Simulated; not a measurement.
# The cost of calculations on C2H9NO3Si

C2H9NO3Si (SMILES CN(C)[Si](O)(O)O) has 16 atoms, and is taken here as neutral and with spin multiplicity 3, which need not be its ground state. A run at the r²SCAN50/def2-SVP level (147 basis functions) took 49 s, on 2 threads of an AMD EPYC 7R13 (Zen 3). Every run below took under a minute.

Neighbour distances include: Si–O 1.64 Å, Si–N 1.70 Å, C–N 1.44 Å, O–H 0.96 Å. Single point, computed with an electronic-structure code. Settings: def2-SVP (147 functions); unrestricted. r²SCAN50 took 49 s on 2 threads of an AMD EPYC 7R13 (Zen 3). Result: energy −650.79175 hartree.

Another geometry was used too. Neighbour distances include: Si–O 1.55 to 1.72 Å, Si–N 1.63 Å, C–N 1.46 to 1.54 Å, O–H 0.88 to 1.01 Å. The geometry need not be a minimum. Single point with forces, run with an electronic-structure code. Settings: cc-pVDZ (147 functions); unrestricted. revPBE took 12 s on 2 threads of an AMD EPYC 7R13 (Zen 3). Result: energy −651.18827 hartree, dipole 2.88 D.

The r²SCAN50/def2-SVP run was launched with `dft run in.yaml --threads 2 --pin off --events-out ev --progress --plain --max-ram 32768MiB --backend cpu`.

Each time is the wall time of a single run on a host shared with other jobs, which makes it rough. The times of the program are those of a development build of December 2026. Unless noted, its times include a search for a lower state from other starts. Results belong to these settings; their convergence is not shown here.
